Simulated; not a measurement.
# What PBE and r²SCAN cost for Cu36CH2O2

The system is a slab of composition Cu36CH2O2. A run at the r²SCAN level (41 atoms, 4×4×1 k mesh) finished in 39 s, on one NVIDIA H100 GPU and 2 threads of an AMD EPYC 7R13 (Zen 3).

Cell: 41 atoms, edges of 7.658, 7.658 and 22.753 Å, angles of 90°, 90° and 60°. Single points with forces, computed with an electronic-structure code. Settings: a 4×4×1 k mesh; no spin polarisation. Each run used one NVIDIA H100 GPU and 2 threads of an AMD EPYC 7R13 (Zen 3).
- PBE (plane waves to 420 eV with PAW): 31 s; no gap, largest force 0.271 eV/Å
- revPBE-D3(BJ) (plane waves to 420 eV with PAW): 35 s; no gap, largest force 0.244 eV/Å
- r²SCAN (plane waves to 500 eV with PAW): 39 s; no gap, largest force 0.828 eV/Å

No ratio to PBE is drawn for r²SCAN, since the runs differ in settings.

Each time is the wall time of a single run on a host shared with other jobs, which makes it rough. Other jobs may have used the GPU too. The times of the program are those of a development build of December 2026. Results belong to these settings; their convergence is not shown here.
